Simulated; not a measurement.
C5H8OSi2: results and run times by method

C5H8OSi2 (SMILES O=CC1=C([SiH3])C=C[SiH2]1) has 16 atoms, and is taken here as neutral and with spin multiplicity 1. A run at the CCSD(T)/def2-SVP level (160 basis functions) took 2.2 min, on 2 threads of an Intel Xeon at 2.5 GHz (Skylake/Cascade Lake).

Neighbour distances include: Si–C 1.88 to 1.91 Å, C–O 1.22 Å, C–C 1.36 to 1.48 Å, Si–H 1.49 to 1.50 Å. Single points, run with an electronic-structure code. Each one ran with 2 threads of an Intel Xeon at 2.5 GHz (Skylake/Cascade Lake).

Method   Basis                       Energy (hartree)  Correlation energy (hartree)  Wall time  Notes
MP2      def2-TZVPP (382 functions)  −848.05579        −1.25453                      70 s       16 frozen orbitals
CCSD(T)  def2-SVP (160 functions)    −847.42932        −1.13425                      2.2 min    16 frozen orbitals

No ratio is drawn from the two times, since the runs differ in settings.

Another geometry was used too. Neighbour distances include: Si–C 1.88 to 1.89 Å, C–O 1.22 Å, C–C 1.34 to 1.45 Å, Si–H 1.46 to 1.48 Å. Single point, computed with an electronic-structure code. Settings: def2-SVP (160 functions); no search from other starts. r²SCAN-D4 took 6.3 s on 2 threads of an Intel Xeon at 2.5 GHz (Skylake/Cascade Lake). Result: energy −848.91494 hartree, HOMO–LUMO gap 2.71 eV.

The CCSD(T)/def2-SVP run was launched with:
    dft run input.yaml --threads 2 --pin off --max-ram 5220MiB --events-out events.jsonl --progress --plain --runs-dir runs

Times are wall-clock times, each measured once on a host shared with other jobs, which makes it rough. The program was a development build of December 2026, and later builds may differ in speed. Unless noted, its times include a search for a lower state from other starts. Results belong to these settings; their convergence is not shown here.
